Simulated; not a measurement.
# C3H5FZn at 8 levels of theory: results, times and hardware

C3H5FZn (SMILES CC=[C](F)[ZnH]) has 10 atoms, and is taken here as neutral and with spin multiplicity 1. A run at the CCSD(T)/def2-TZVPP level (258 basis functions) finished in 4.4 min, on 4 threads of an Arm Neoverse V1.

Neighbour distances include: Zn–C 1.94 Å, C–F 1.37 Å, C–C 1.33 to 1.49 Å, Zn–H 1.54 Å. Single points, run with an electronic-structure code. Hardware for each run: 4 threads of an Arm Neoverse V1.

| Method | Basis | Energy (hartree) | Correlation energy (hartree) | HOMO–LUMO gap (eV) | Dipole (D) | Wall time | Notes |
| --- | --- | --- | --- | --- | --- | --- | --- |
| PBE-D4 | def2-TZVPP (258 functions) | −1996.09513 | – | 4.16 | 1.50 | 3.0 s | also forces |
| r²SCAN-D4 | def2-TZVPP (258 functions) | −1996.48247 | – | 4.60 | 1.58 | 6.0 s | also forces |
| PBE0-D4 | def2-TZVPP (258 functions) | −1996.12319 | – | 6.10 | – | 3.7 s |  |
| ωB97M-V | def2-TZVPP (258 functions) | −1996.42721 | – | 9.81 | 1.60 | 14 s | also forces |
| ωB97X-V | def2-TZVPP (258 functions) | −1996.37096 | – | 10.18 | – | 9.5 s |  |
| B2PLYP | def2-TZVPP (258 functions) | −1996.16504 | – | – | – | 7.0 s | 13 frozen orbitals |
| MP2 | def2-QZVPP (478 functions) | −1995.18706 | −1.34693 | – | – | 26 s | 13 frozen orbitals |
| CCSD(T) | def2-TZVPP (258 functions) | −1995.07224 | −1.28289 | – | – | 4.4 min | 13 frozen orbitals |

With matching settings and hardware, r²SCAN-D4/def2-TZVPP took about 2.0 times as long as PBE-D4/def2-TZVPP, and ωB97M-V/def2-TZVPP about 4.7 times. No ratio to PBE-D4/def2-TZVPP is drawn for the other higher levels, since the runs differ in settings.

The CCSD(T)/def2-TZVPP run was launched with `dft run in.yaml --threads 4 --pin off --events-out ev --progress --plain --max-ram 10444MiB`.

Each time is the wall time of a single run on a host shared with other jobs, which makes it rough. The times of the program are those of a development build of December 2026. Unless noted, its times include a search for a lower state from other starts. Results belong to these settings; their convergence is not shown here.
